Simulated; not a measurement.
# Cu28 at 3 levels of theory: results, times and hardware

The system is a slab of composition Cu28. A run at the r²SCAN+rVV10 level (28 atoms, 4×4×1 k mesh) finished in 70 s, on 8 threads of an AMD EPYC 9R45 (Zen 5).

Cell: 28 atoms, edges of 7.658, 7.658 and 20.668 Å, angles of 90°, 90° and 60°. Single points with forces, computed with an electronic-structure code. Settings: a 4×4×1 k mesh; no spin polarisation. Hardware for each run: 8 threads of an AMD EPYC 9R45 (Zen 5).

| Method | Basis | Gap (eV) | Largest force (eV/Å) | Wall time |
| --- | --- | --- | --- | --- |
| LDA | PAW, 420 eV | none | 0.756 | 22 s |
| RPBE | PAW, 420 eV | none | 0.486 | 21 s |
| r²SCAN+rVV10 | PAW, 500 eV | none | 0.364 | 70 s |

No ratio to LDA is drawn for r²SCAN+rVV10, since the runs differ in settings.

The r²SCAN+rVV10 run was launched with `dft run input.yaml --threads 8 --pin off --max-ram 15360MiB --backend cpu --events-out ev --progress --plain --runs-dir out`.

Times are wall-clock times, each measured once on a shared host, where other jobs can slow it. The program was a development build of December 2026, and later builds may differ in speed. The results hold for the settings shown, and need not be converged.
